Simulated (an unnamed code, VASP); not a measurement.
# What PBE and PBE0 cost for ScB2

The system is a crystal of composition ScB2. A run at the PBE0-D4 level (3 atoms, 5×5×4 k mesh) needed 3.7 min in VASP, with 1 MPI rank on an Intel Xeon Platinum 8488C (Sapphire Rapids).

Cell: 3 atoms, space group P6/mmm, edges of 3.150, 3.150 and 3.520 Å, angles of 90°, 90° and 120°, 10.08 Å³ per atom. Single points with forces and stress, run with VASP 6.6.1. Settings: no spin polarisation.
- PBE (plane waves to 520 eV with PAW (B, Sc_sv); 10×10×8 mesh; also fields on a grid): 30 s with 1 MPI rank on an Intel Xeon Platinum 8488C (Sapphire Rapids); no gap, pressure −0.4 GPa
- r²SCAN (plane waves to 520 eV with PAW (B, Sc_sv); 6×6×6 mesh): 86 s with 1 MPI rank on an Intel Xeon Platinum 8259CL (Cascade Lake); no gap, pressure 0.1 GPa
- PBE0-D4 (plane waves to 420 eV with PAW (B, Sc_sv); 5×5×4 mesh): 3.7 min with 1 MPI rank on an Intel Xeon Platinum 8488C (Sapphire Rapids); no gap, pressure −8.3 GPa

No ratio to PBE is drawn for r²SCAN or PBE0-D4, since the runs differ in hardware or settings. The times of r²SCAN and PBE0-D4 include a first step with PBE, which took 13 s and 3.6 s.

The starting cell is the same as above. Relaxations of cell and atoms, run with the unnamed code. Settings: an 18×18×14 k mesh; no spin polarisation.
- PBE (plane waves to 420 eV with PAW): relaxed volume 10.05 Å³/atom, no gap
- r²SCAN (plane waves to 500 eV with PAW): relaxed volume 10.05 Å³/atom, no gap

Each step of the PBE0-D4 run was launched with `mpirun -np 1 vasp_std > vasp.out`.

Each time is the wall time of a single run on a shared host, where other jobs can slow it. The unnamed code was a development build of December 2026. The 5×5×4 mesh is coarse, and a denser one would cost more. The results hold for the settings shown, and need not be converged.
